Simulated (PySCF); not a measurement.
# How long does PBE0 take for C4H2BrOS?

C4H2BrOS (SMILES [S-]c1ccc(Br)o1) has 9 atoms, and is taken here with a charge of −1 and with spin multiplicity 1. An NMR calculation at the PBE0/pcSseg-1 level (160 basis functions) needed 16 s in PySCF, on 1 thread of an Intel Xeon 6975P-C (Granite Rapids). Every run below took under a minute.

Neighbour distances include: C–Br 1.88 Å, C–S 1.68 Å, C–O 1.35 to 1.38 Å, C–C 1.36 to 1.41 Å. NMR calculations, run with PySCF 2.14.0 (with in-house routines). Settings: density fitting. Hardware for each run: 1 thread of an Intel Xeon 6975P-C (Granite Rapids).

| Method | Basis | Mean C shielding (ppm) | Mean H shielding (ppm) | HOMO–LUMO gap (eV) | Wall time | Notes |
| --- | --- | --- | --- | --- | --- | --- |
| B97-D | STO-3G (54 functions) | 131.3 | 29.17 | 3.38 | 3.2 s | continuum solvent, dimethylsulfoxide |
| PBE | def2-SVP (130 functions) | 72.4 | 26.17 | 2.90 | 7.5 s | continuum solvent, chloroform |
| PBE0 | pcSseg-1 (160 functions) | 56.3 | 26.04 | 4.34 | 16 s | also field gradients and a triplet excitation |

No ratio to PBE/def2-SVP is drawn for PBE0/pcSseg-1, since the runs differ in settings.

Times are wall-clock times, each measured once on a shared host, where other jobs can slow it. Results belong to these settings; their convergence is not shown here.
